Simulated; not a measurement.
# How long does CCSD(T) take for C4H6F4?

C4H6F4 (SMILES FCCC(F)(F)CF) has 14 atoms, and is taken here as neutral and with spin multiplicity 1. A run at the CCSD(T)/def2-TZVPP level (332 basis functions) needed 29 s, on one NVIDIA H100 GPU and 2 threads of an AMD EPYC 7R13 (Zen 3).

Neighbour distances: C–F 1.36 to 1.38 Å, C–C 1.51 to 1.52 Å, C–H 1.09 Å. Single points, computed with an electronic-structure code. Each run used one NVIDIA H100 GPU and 2 threads of an AMD EPYC 7R13 (Zen 3).

| Method | Basis | Energy (hartree) | Correlation energy (hartree) | HOMO–LUMO gap (eV) | Dipole (D) | Wall time | Notes |
| --- | --- | --- | --- | --- | --- | --- | --- |
| LDA | def2-TZVPP (332 functions) | −551.66856 | – | 7.63 | – | 7.0 s |  |
| BLYP-D4 | def2-TZVPP (332 functions) | −555.55473 | – | 7.81 | – | 9.0 s |  |
| B97M-V | def2-TZVPP (332 functions) | −555.50394 | – | 8.64 | – | 13 s |  |
| r²SCAN-D4 | def2-TZVPP (332 functions) | −555.39112 | – | 8.70 | 1.83 | 11 s | also forces |
| HSE06-D4 | def2-TZVPP (332 functions) | −555.06041 | – | 9.74 | – | 16 s |  |
| LC-ωPBE | def2-TZVPP (332 functions) | −555.33619 | – | 15.49 | – | 16 s |  |
| PBE0-D4 | def2-TZVPP (332 functions) | −555.08603 | – | 10.52 | – | 9.5 s |  |
| B2PLYP | def2-TZVPP (332 functions) | −555.29010 | – | – | – | 15 s | 8 frozen orbitals |
| MP2 | def2-QZVPP (636 functions) | −554.78064 | −1.80154 | – | – | 20 s | 8 frozen orbitals |
| RPA@PBE | def2-TZVPP (332 functions) | −555.43320 | −2.57257 | – | – | 11 s | 8 frozen orbitals |
| CCSD(T) | def2-TZVPP (332 functions) | −554.70892 | −1.75376 | – | – | 29 s | 8 frozen orbitals |

No ratio to LDA/def2-TZVPP is drawn for the higher levels, because of different settings or a GPU on a shared host.

The CCSD(T)/def2-TZVPP run was launched with `dft run in.yaml --threads 2 --pin off --events-out ev --progress --plain --max-ram 32768MiB --backend cuda --devices 0, --max-vram 18GiB`.

Each time is the wall time of a single run on a host shared with other jobs, which makes it rough. Other jobs may have used the GPU too. The program was a development build of December 2026, and later builds may differ in speed. Unless noted, its times include a search for a lower state from other starts. Results belong to these settings; their convergence is not shown here.
